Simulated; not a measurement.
# The cost of calculations on C2H8B2Ca

C2H8B2Ca has 13 atoms, and is taken here as neutral and with spin multiplicity 1. A run at the r²SCAN-D4/def2-SVP level (120 basis functions) finished in 3.0 s, on 2 threads of an Arm Neoverse V2. Every run below took under ten seconds.

Neighbour distances include: Ca–C 3.08 Å, Ca–B 2.32 to 2.33 Å, C–C 1.53 Å, B–C 1.59 Å. Single points, run with an electronic-structure code. Hardware for each run: 2 threads of an Arm Neoverse V2.

| Method | Basis | Energy (hartree) | Wall time | Notes |
| --- | --- | --- | --- | --- |
| r²SCAN-D4 | def2-SVP (120 functions) | −807.93187 | 3.0 s | no search from other starts |
| HF | STO-3G (41 functions) | −798.07436 | 0.20 s |  |

No cost ratio is given, since the runs differ in settings.

The r²SCAN-D4/def2-SVP run was launched with `dft run input.yaml --threads 2 --pin off --max-ram 4350MiB --events-out events.jsonl --progress --plain --runs-dir runs`.

Times are wall-clock times, each measured once on a shared host, where other jobs can slow it. The program was a development build of December 2026, and later builds may differ in speed. Unless noted, its times include a search for a lower state from other starts. Results belong to these settings; their convergence is not shown here.
